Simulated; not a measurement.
# The cost of calculations on Rb2SiTe3

The system is a crystal of composition Rb2SiTe3. A relaxation of cell and atoms at the r²SCAN+rVV10 level (6 atoms, 6×6×6 k mesh) needed 2.4 min, on 2 threads of an AMD EPYC 7R13 (Zen 3). Every run below took under five minutes.

Starting cell: 6 atoms, space group Immm, edges of 9.522 Å, angles of 148.8°, 146.8° and 46.2°, 40.73 Å³ per atom. Relaxation of cell and atoms, run with an electronic-structure code. Settings: plane waves to 500 eV with PAW; a 6×6×6 k mesh; no spin polarisation. r²SCAN+rVV10 took 2.4 min on 2 threads of an AMD EPYC 7R13 (Zen 3). Result: relaxed volume 40.86 Å³/atom, no gap.

Starting cell: 6 atoms, space group Immm, edges of 9.709 Å, angles of 150.4°, 146.5° and 45.3°, 41.44 Å³ per atom. Relaxation of cell and atoms, computed with an electronic-structure code. Settings: plane waves to 420 eV with PAW; a 6×6×6 k mesh; no spin polarisation. PBEsol took 45 s on 2 threads of an AMD EPYC 7R13 (Zen 3). Result: relaxed volume 40.73 Å³/atom, no gap.

The r²SCAN+rVV10 run was launched with `dft run input.yaml --threads 2 --pin off --max-ram 20275MiB --backend cpu --events-out ev --progress --plain --runs-dir out`.

Times are wall-clock times, each measured once on a host shared with other jobs, which makes it rough. The times of the program are those of a development build of December 2026. Results belong to these settings; their convergence is not shown here.
